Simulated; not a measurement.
# BeNSF at 2 levels of theory: results, times and hardware

BeNSF (SMILES [F][Be][N]=S) has 4 atoms, and is taken here as neutral and with spin multiplicity 3, which need not be its ground state. A run at the CCSD(T)/def2-TZVPP level (123 basis functions) took 52 s, on 1 thread of an Intel Xeon at 2.5 GHz (Skylake/Cascade Lake). Every run below took under a minute.

Neighbour distances: N–S 1.54 Å, Be–F 1.39 Å, Be–N 1.50 Å. Single points, run with an electronic-structure code. Settings: unrestricted. Each run used 1 thread of an Intel Xeon at 2.5 GHz (Skylake/Cascade Lake).
- PBE0 (def2-TZVPD, 145 functions; also forces): 17 s; energy −567.36355 hartree, dipole 1.13 D
- CCSD(T) (def2-TZVPP, 123 functions; 7 frozen orbitals): 52 s; energy −566.92624 hartree, correlation energy −0.70039 hartree

No cost ratio is given, since the runs differ in settings.

The CCSD(T)/def2-TZVPP run was launched with `dft run input.yaml --threads 1 --pin off --max-ram 2610MiB --events-out events.jsonl --progress --plain --runs-dir runs`.

Times are wall-clock times, each measured once on a shared host, where other jobs can slow it. The program was a development build of December 2026, and later builds may differ in speed. Unless noted, its times include a search for a lower state from other starts. Results belong to these settings; their convergence is not shown here.
